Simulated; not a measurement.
How long does r²SCAN take for C6H5NSe?

C6H5NSe (SMILES C#Cc1n[se]cc1C) has 13 atoms, and is taken here as neutral and with spin multiplicity 1. A run at the r²SCAN-D4/def2-SVP level (155 basis functions) needed 3.3 s, on 4 threads of an Arm Neoverse V1. Every run below took under ten seconds.

Neighbour distances include: N–Se 1.77 Å, C–Se 1.85 Å, C–N 1.31 Å, C–C 1.20 to 1.49 Å. Single points, computed with an electronic-structure code. Each run used 4 threads of an Arm Neoverse V1.

Method     Basis                     Energy (hartree)  Wall time  Notes
r²SCAN-D4  def2-SVP (155 functions)  −2687.18614       3.3 s      no search from other starts
HF         STO-3G (58 functions)     −2654.51935       0.36 s

No ratio is drawn from the two times, since the runs differ in settings.

The r²SCAN-D4/def2-SVP run was launched with:
    dft run input.yaml --threads 4 --pin off --max-ram 7830MiB --events-out events.jsonl --progress --plain --runs-dir runs

Times are wall-clock times, each measured once on a host shared with other jobs, which makes it rough. The times of the program are those of a development build of December 2026. Unless noted, its times include a search for a lower state from other starts. Results belong to these settings; their convergence is not shown here.
